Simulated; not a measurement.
# What r²SCAN and PBE0 cost for CH3AlBFO

CH3AlBFO has 8 atoms, and is taken here as neutral and with spin multiplicity 3, which need not be its ground state. A run at the PBE0/def2-TZVPD level (224 basis functions) needed 42 s, on 1 thread of an Intel Xeon Platinum 8259CL (Cascade Lake).

Neighbour distances include: Al–F 1.65 Å, Al–O 1.77 Å, Al–C 1.94 Å, Al–B 2.23 Å. Single point, run with an electronic-structure code. Settings: def2-TZVPD (224 functions); unrestricted. PBE0 took 42 s on 1 thread of an Intel Xeon Platinum 8259CL (Cascade Lake). Result: energy −481.97049 hartree.

Another geometry was used too. Neighbour distances include: Al–F 1.65 Å, Al–O 1.75 Å, Al–C 2.01 Å, Al–B 2.25 Å. Single point, run with an electronic-structure code. Settings: def2-SVP (89 functions); unrestricted; no search from other starts. r²SCAN-D4 took 4.8 s on 1 thread of an Intel Xeon Platinum 8259CL (Cascade Lake). Result: energy −481.83164 hartree.

The PBE0/def2-TZVPD run was launched with `dft run input.yaml --threads 1 --pin off --max-ram 2610MiB --events-out events.jsonl --progress --plain --runs-dir runs`.

Each time is the wall time of a single run on a shared host, where other jobs can slow it. The program was a development build of December 2026, and later builds may differ in speed. Unless noted, its times include a search for a lower state from other starts. Results belong to these settings; their convergence is not shown here.
